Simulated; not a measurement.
How long does PBE0 take for CH3BeI?

CH3BeI has 6 atoms, and is taken here as neutral and with spin multiplicity 3, which need not be its ground state. A run at the PBE0-D4/def2-TZVP level (118 basis functions) needed 13 s, on 4 threads of an Arm Neoverse V1. Every run below took under a minute.

Neighbour distances: Be–I 2.18 Å, Be–C 1.67 Å, C–H 1.10 Å. Single points, run with an electronic-structure code. Settings: def2-TZVP (118 functions); unrestricted; no search from other starts; core potential. Each one ran with 4 threads of an Arm Neoverse V1.

Method     Energy (hartree)  Wall time  Notes
PBE-D4     −352.13412        4.8 s      started from an earlier run
r²SCAN-D4  −352.31209        24 s       started from an earlier run
PBE0-D4    −352.16440        13 s

No ratio to PBE-D4 is drawn for r²SCAN-D4 or PBE0-D4, because of different settings or a start from an earlier run.

The PBE0-D4 run was launched with:
    dft run in.yaml --threads 4 --pin off --events-out ev --progress --plain --max-ram 3916MiB

Each time is the wall time of a single run on a shared host, where other jobs can slow it. The program was a development build of December 2026, and later builds may differ in speed. Results belong to these settings; their convergence is not shown here.
